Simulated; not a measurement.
# AlO2: results and run times by method

AlO2 has 3 atoms, and is taken here with a charge of +1 and with spin multiplicity 3, which need not be its ground state. A run at the CCSD(T)/def2-QZVPP level (184 basis functions) needed 3.8 min, on 4 threads of an Arm Neoverse N1.

Neighbour distances: Al–O 1.65 Å. Single points, computed with an electronic-structure code.

| Method | Basis | Energy (hartree) | Correlation energy (hartree) | Wall time | Hardware | Notes |
| --- | --- | --- | --- | --- | --- | --- |
| BLYP | cc-pVDZ (46 functions) | −392.42428 | – | 11 s | 1 thread, Arm Neoverse V1 | unrestricted |
| PBE | cc-pVDZ (46 functions) | −392.13195 | – | 11 s | 1 thread, Arm Neoverse V1 | unrestricted |
| r²SCAN | cc-pVDZ (46 functions) | −392.32915 | – | 26 s | 1 thread, Arm Neoverse V1 | unrestricted |
| HF | cc-pVDZ (46 functions) | −391.28532 | – | 1.6 s | 1 thread, Arm Neoverse V1 | unrestricted |
| B3LYP | cc-pVDZ (46 functions) | −392.44353 | – | 6.5 s | 1 thread, Arm Neoverse V1 | unrestricted |
| PBE0 | cc-pVDZ (46 functions) | −392.15084 | – | 6.0 s | 1 thread, Arm Neoverse V1 | unrestricted |
| ωB97M-V | cc-pVDZ (46 functions) | −392.37924 | – | 17 s | 1 thread, Arm Neoverse V1 | unrestricted |
| B2PLYP | cc-pVDZ (46 functions) | −392.19183 | – | 8.5 s | 1 thread, Arm Neoverse V1 | 7 frozen orbitals; unrestricted |
| MP2 | cc-pVDZ (46 functions) | −391.61355 | −0.33525 | 4.5 s | 1 thread, Arm Neoverse V1 | no frozen orbitals; restricted open-shell; also forces |
| RPA@PBE | cc-pVDZ (46 functions) | −391.79194 | −0.60811 | 14 s | 1 thread, Arm Neoverse V1 | 7 frozen orbitals; unrestricted |
| CCSD(T) | cc-pVDZ (46 functions) | −391.63539 | −0.35008 | 10 s | 1 thread, Arm Neoverse V1 | 7 frozen orbitals; unrestricted |
| CCSD(T) | cc-pVTZ (94 functions) | −391.81931 | −0.45084 | 15 s | 1 × NVIDIA H100 + 2 threads, AMD EPYC 7R13 (Zen 3) | 7 frozen orbitals; unrestricted; also forces |
| CCSD(T) | def2-QZVPP (184 functions) | −391.87296 | −0.48368 | 3.8 min | 4 threads, Arm Neoverse N1 | 7 frozen orbitals; unrestricted |
| CCSDT(Q) | cc-pVDZ (46 functions) | −391.63801 | −0.35269 | 69 s | 1 thread, Arm Neoverse V1 | 7 frozen orbitals; unrestricted |

No ratio to PBE/cc-pVDZ is drawn for the higher levels, because of different hardware or settings or searches for a lower state. CCSDT(Q)/cc-pVDZ lies 2.62 millihartree below CCSD(T)/cc-pVDZ.

The CCSD(T)/def2-QZVPP run was launched with `dft run in.yaml --threads 4 --pin off --events-out ev --progress --plain --max-ram 9574MiB`.

Times are wall-clock times, each measured once on a shared host, where other jobs can slow it. Other jobs may have used the GPU too. The times of the program are those of a development build of December 2026. Unless noted, its times include a search for a lower state from other starts. Results belong to these settings; their convergence is not shown here.
